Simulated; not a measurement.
# In2H4F2: results and run times by method

In2H4F2 has 8 atoms, and is taken here as neutral and with spin multiplicity 3, which need not be its ground state. A run at the PBE0-D4/def2-TZVP level (186 basis functions) took 39 s, on 2 threads of an Arm Neoverse V1. Every run below took under a minute.

Neighbour distances: In–In 3.40 Å, In–F 2.16 Å, In–H 1.71 Å. Single points, computed with an electronic-structure code. Settings: def2-TZVP (186 functions); unrestricted; no search from other starts; core potential. Hardware for each run: 2 threads of an Arm Neoverse V1.
- PBE-D4 (started from an earlier run): 12 s; energy −582.13990 hartree
- r²SCAN-D4 (started from an earlier run): 34 s; energy −582.38388 hartree
- PBE0-D4: 39 s; energy −582.11708 hartree

No ratio to PBE-D4 is drawn for r²SCAN-D4 or PBE0-D4, because of different settings or a start from an earlier run.

The PBE0-D4 run was launched with `dft run in.yaml --threads 2 --pin off --events-out ev --progress --plain --max-ram 4352MiB`.

Each time is the wall time of a single run on a shared host, where other jobs can slow it. The times of the program are those of a development build of December 2026. Results belong to these settings; their convergence is not shown here.
